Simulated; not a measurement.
# Ga3Al13As13P3 at 2 levels of theory: results, times and hardware

The system is a periodic cell of composition Ga3Al13As13P3. A run at the HSE06 level (128 atoms, 1×1×1 k mesh) needed 1.8 min, on one NVIDIA GB200 GPU and 8 threads of an Arm Neoverse V2. Every run below took under five minutes.

Cell: 128 atoms, space group P1, edges of 15.929 Å, angles of 60°, 22.33 Å³ per atom. Single point with forces, populations and analysis of states, computed with an electronic-structure code. Settings: plane waves to 420 eV with PAW; a 1×1×1 k mesh; no spin polarisation. HSE06 took 1.8 min on one NVIDIA GB200 GPU and 8 threads of an Arm Neoverse V2. Result: gap 2.04 eV, largest force 0.095 eV/Å.

Starting cell: 128 atoms, space group P1, edges of 15.922 Å, angles of 60°, 22.30 Å³ per atom. Relaxation of the atoms and part of the cell, run with an electronic-structure code. Further output: populations. Settings: plane waves to 420 eV with PAW; a 1×1×1 shifted k mesh; no spin polarisation. PBEsol took 6.8 s on one NVIDIA GB200 GPU and 8 threads of an Arm Neoverse V2. Result: relaxed volume 22.33 Å³/atom, gap 1.85 eV.

The HSE06 run was launched with `dft run in.yaml --threads 8 --pin off --max-ram 118750MiB --runs-dir r --events-out ev --progress --plain --backend cuda --devices 0, --max-vram 170GiB`.

Each time is the wall time of a single run on a shared host, where other jobs can slow it. Other jobs may have used the GPU too. The program was a development build of December 2026, and later builds may differ in speed. Gaps are read on the k mesh, which can miss the band edges. Results belong to these settings; their convergence is not shown here.
